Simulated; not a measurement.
# C5H5FO2 at 3 levels of theory: results, times and hardware

C5H5FO2 (SMILES COc1cc(F)co1) has 13 atoms, and is taken here as neutral and with spin multiplicity 1. A run at the CCSD(T)/def2-SVP level (137 basis functions) took 60 s, on 2 threads of an Arm Neoverse V2. Every run below took under five minutes.

Neighbour distances: C–F 1.32 Å, C–O 1.32 to 1.41 Å, C–C 1.36 to 1.43 Å, C–H 1.08 to 1.10 Å. Single points, run with an electronic-structure code. Each one ran with 2 threads of an Arm Neoverse V2.

| Method | Basis | Energy (hartree) | Correlation energy (hartree) | Wall time | Notes |
| --- | --- | --- | --- | --- | --- |
| MP2 | def2-TZVPP (318 functions) | −443.03683 | −1.50212 | 14 s | 8 frozen orbitals |
| CCSD(T) | def2-SVP (137 functions) | −442.29113 | −1.27753 | 60 s | 8 frozen orbitals |

No cost ratio is given, since the runs differ in settings.

Another geometry was used too. Neighbour distances: C–F 1.34 Å, C–O 1.34 to 1.41 Å, C–C 1.36 to 1.42 Å, C–H 1.07 to 1.09 Å. Single point, computed with an electronic-structure code. Settings: def2-SVP (137 functions); no search from other starts. r²SCAN-D4 took 3.6 s on 2 threads of an Arm Neoverse V2. Result: energy −443.21727 hartree, HOMO–LUMO gap 5.10 eV.

The CCSD(T)/def2-SVP run was launched with `dft run input.yaml --threads 2 --pin off --max-ram 5220MiB --events-out events.jsonl --progress --plain --runs-dir runs`.

Each time is the wall time of a single run on a shared host, where other jobs can slow it. The program was a development build of December 2026, and later builds may differ in speed. Unless noted, its times include a search for a lower state from other starts. The results hold for the settings shown, and need not be converged.
